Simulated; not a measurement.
The cost of calculations on GaAlHCl

GaAlHCl has 4 atoms, and is taken here with a charge of +1 and with spin multiplicity 4, which need not be its ground state. A run at the CCSD/def2-SVP level (73 basis functions) took 6.5 s, on 1 thread of an Intel Xeon at 2.6 GHz. Every run below took under a minute.

Neighbour distances: Ga–Al 2.52 Å, Al–Cl 2.11 Å, Al–H 1.58 Å. Single points, computed with an electronic-structure code. Each run used 1 thread of an Intel Xeon at 2.6 GHz.

Method   Basis                    Energy (hartree)  Correlation energy (hartree)  Wall time  Notes
PBE      cc-pVDZ (68 functions)   −2627.06158       –                             16 s       unrestricted
r²SCAN   cc-pVDZ (68 functions)   −2627.60488       –                             32 s       unrestricted
HF       cc-pVDZ (68 functions)   −2624.88523       –                             11 s       unrestricted
B3LYP    cc-pVDZ (68 functions)   −2627.75510       –                             6.0 s      unrestricted
PBE0     cc-pVDZ (68 functions)   −2627.15224       –                             6.5 s      unrestricted
ωB97M-V  cc-pVDZ (68 functions)   −2627.51029       –                             30 s       unrestricted
B2PLYP   cc-pVDZ (68 functions)   −2626.98421       –                             15 s       24 frozen orbitals; unrestricted
MP2      STO-3G (37 functions)    −2595.09520       −0.04883                      15 s       no frozen orbitals; restricted open-shell
RPA@PBE  cc-pVDZ (68 functions)   −2625.25322       −0.42744                      23 s       24 frozen orbitals; unrestricted
CCSD     def2-SVP (73 functions)  −2624.66907       −0.23066                      6.5 s      24 frozen orbitals; restricted open-shell; no search from other starts

No ratio to PBE/cc-pVDZ is drawn for the higher levels, because of different settings or searches for a lower state. The T1 diagnostic reaches 0.088, so coupled cluster is less dependable here than usual.

The CCSD/def2-SVP run was launched with:
    dft run in.yaml --threads 1 --pin off --events-out ev --progress --plain --max-ram 2393MiB

Times are wall-clock times, each measured once on a host shared with other jobs, which makes it rough. The times of the program are those of a development build of December 2026. Unless noted, its times include a search for a lower state from other starts. The results hold for the settings shown, and need not be converged.
